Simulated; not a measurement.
How long does CCSD(T) take for C4H5NOSe?

C4H5NOSe (SMILES Nc1[se]ccc1O) has 12 atoms, and is taken here as neutral and with spin multiplicity 1. A run at the CCSD(T)/def2-SVP level (141 basis functions) needed 40 s, on 4 threads of an Arm Neoverse V1.

Neighbour distances include: C–Se 1.86 to 1.90 Å, C–O 1.35 Å, C–N 1.40 Å, C–C 1.37 to 1.43 Å. Single points, run with an electronic-structure code. Each run used 4 threads of an Arm Neoverse V1.

Method   Basis                       Energy (hartree)  Correlation energy (hartree)  Wall time  Notes
MP2      def2-TZVPP (304 functions)  −2684.96987       −1.35920                      10 s       15 frozen orbitals
CCSD(T)  def2-SVP (141 functions)    −2684.17064       −1.18616                      40 s       15 frozen orbitals

No ratio is drawn from the two times, since the runs differ in settings.

Another geometry was used too. Neighbour distances include: C–Se 1.86 to 1.91 Å, C–O 1.36 Å, C–N 1.41 Å, C–C 1.35 to 1.42 Å. Single point, computed with an electronic-structure code. Settings: def2-SVP (141 functions); no search from other starts. r²SCAN-D4 took 2.2 s on 4 threads of an Arm Neoverse V1. Result: energy −2686.27534 hartree.

The CCSD(T)/def2-SVP run was launched with:
    dft run input.yaml --threads 4 --pin off --max-ram 7830MiB --events-out events.jsonl --progress --plain --runs-dir runs

Times are wall-clock times, each measured once on a shared host, where other jobs can slow it. The times of the program are those of a development build of December 2026. Unless noted, its times include a search for a lower state from other starts. Results belong to these settings; their convergence is not shown here.
